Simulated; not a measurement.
How long does HSE06 take for AgSn8O16?

The system is a supercell of composition AgSn8O16 with a charge of +1 per cell. A run at the HSE06 level (25 atoms, 1×1×1 shifted k mesh) took 18 s, on 8 threads of an Arm Neoverse V1, building on an earlier run. Every run below took under a minute.

Cell: 25 atoms, edges of 6.827, 6.827 and 6.476 Å, angles of 90°, 12.07 Å³ per atom. Single points with forces, computed with an electronic-structure code. Settings: a 1×1×1 shifted k mesh; no spin polarisation. Hardware for each run: 8 threads of an Arm Neoverse V1.

Method  Basis                         Gap (eV)  Largest force (eV/Å)  Wall time  Notes
LDA     PAW (an earlier set), 420 eV  1.69      0.354                 2.1 s
PBE     PAW (an earlier set), 550 eV  1.78      0.028                 3.0 s
r²SCAN  PAW (an earlier set), 500 eV  2.24      0.268                 3.7 s
HSE06   PAW (an earlier set), 420 eV  3.33      0.451                 18 s       started from an earlier run; also populations and analysis of states

No ratio to PBE is drawn for r²SCAN or HSE06, since the runs differ in settings. From LDA to HSE06 the gap goes from 1.69 to 3.33 eV.

The HSE06 run was launched with:
    dft run input.yaml --threads 8 --pin off --max-ram 19783MiB --backend cpu --events-out ev --progress --plain --runs-dir out

Times are wall-clock times, each measured once on a shared host, where other jobs can slow it. The times of the program are those of a development build of December 2026. Gaps lie between the cell's highest filled and lowest empty level on the k mesh. The 1×1×1 mesh is coarse, and a denser one would cost more. The results hold for the settings shown, and need not be converged.
